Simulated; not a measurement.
# ZnGa16N16 at 3 levels of theory: results, times and hardware

The system is a supercell of composition ZnGa16N16 with a charge of +1 per cell. A run at the HSE06 level (33 atoms, 1×1×1 shifted k mesh) needed 37 s, on 8 threads of an AMD EPYC 9R45 (Zen 5), building on an earlier run. Every run below took under a minute.

Cell: 33 atoms, edges of 6.437, 6.437 and 10.487 Å, angles of 90°, 90° and 120°, 11.40 Å³ per atom. Single points with forces, run with an electronic-structure code. Settings: a 1×1×1 shifted k mesh; spin-polarised; total moment held. Hardware for each run: 8 threads of an AMD EPYC 9R45 (Zen 5).

| Method | Basis | Gap (eV) | Largest force (eV/Å) | Net moment (μB) | Wall time | Notes |
| --- | --- | --- | --- | --- | --- | --- |
| PBE | PAW (an earlier set), 550 eV | 0.43 | 0.008 | 1.00 | 2.9 s |  |
| r²SCAN | PAW (an earlier set), 500 eV | 0.84 | 0.140 | 1.00 | 4.7 s |  |
| HSE06 | PAW (an earlier set), 420 eV | 1.44 | 0.230 | 1.00 | 37 s | started from an earlier run; also populations, field gradients and analysis of states |

No ratio to PBE is drawn for r²SCAN or HSE06, since the runs differ in settings. At one k point in this cell, the results of HSE06 may be off.

The HSE06 run was launched with `dft run input.yaml --threads 8 --pin off --max-ram 18841MiB --backend cpu --events-out ev --progress --plain --runs-dir out`.

Each time is the wall time of a single run on a host shared with other jobs, which makes it rough. The times of the program are those of a development build of December 2026. With spin, its times can include a search for a lower state. Gaps lie between the cell's highest filled and lowest empty level on the k mesh. The 1×1×1 mesh is coarse, and a denser one would cost more. Results belong to these settings; their convergence is not shown here.
